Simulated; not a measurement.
# Timings for Ru2H4: PBE, RPA@PBE and more

Ru2H4 has 6 atoms, and is taken here with a charge of +1 and with spin multiplicity 2. A run at the RPA@PBE/def2-TZVP level (104 basis functions) finished in 2.1 s, on 4 threads of an Arm Neoverse V2, building on an earlier run. Every run below took under a minute.

Neighbour distances: Ru–Ru 2.17 Å, Ru–H 1.56 Å. Single points, computed with an electronic-structure code. Settings: unrestricted; no search from other starts. Each run used 4 threads of an Arm Neoverse V2.

| Method | Basis | Energy (hartree) | Correlation energy (hartree) | Wall time | Notes |
| --- | --- | --- | --- | --- | --- |
| PBE-D4 | def2-TZVP (104 functions) | −191.93709 | – | 1.6 s | core potential; started from an earlier run |
| revPBE-D4 | def2-TZVP (104 functions) | −192.02905 | – | 1.6 s | core potential; started from an earlier run |
| r²SCAN-D4 | def2-TZVP (104 functions) | −191.94969 | – | 4.5 s | core potential; started from an earlier run |
| HF | STO-3G (58 functions) | −8797.44706 | – | 1.8 s |  |
| BHLYP-D4 | def2-TZVP (104 functions) | −191.55620 | – | 5.5 s | core potential; started from an earlier run |
| LC-ωPBE | def2-TZVP (104 functions) | −191.83677 | – | 5.5 s | core potential; started from an earlier run |
| ωB97X-V | def2-TZVP (104 functions) | −191.72794 | – | 22 s | core potential; started from an earlier run |
| B2PLYP | def2-TZVP (104 functions) | −191.56816 | – | 6.0 s | no frozen orbitals; core potential; started from an earlier run |
| RPA@PBE | def2-TZVP (104 functions) | −191.51828 | −1.50325 | 2.1 s | no frozen orbitals; core potential; started from an earlier run |

No ratio to PBE-D4/def2-TZVP is drawn for the higher levels, because of a start from an earlier run. ⟨S²⟩ of the unrestricted determinant reaches 3.71, against 0.75 for a pure spin state.

The RPA@PBE/def2-TZVP run was launched with `dft run in.yaml --threads 4 --pin off --events-out ev --progress --plain --max-ram 3916MiB`.

Times are wall-clock times, each measured once on a host shared with other jobs, which makes it rough. The program was a development build of December 2026, and later builds may differ in speed. Results belong to these settings; their convergence is not shown here.
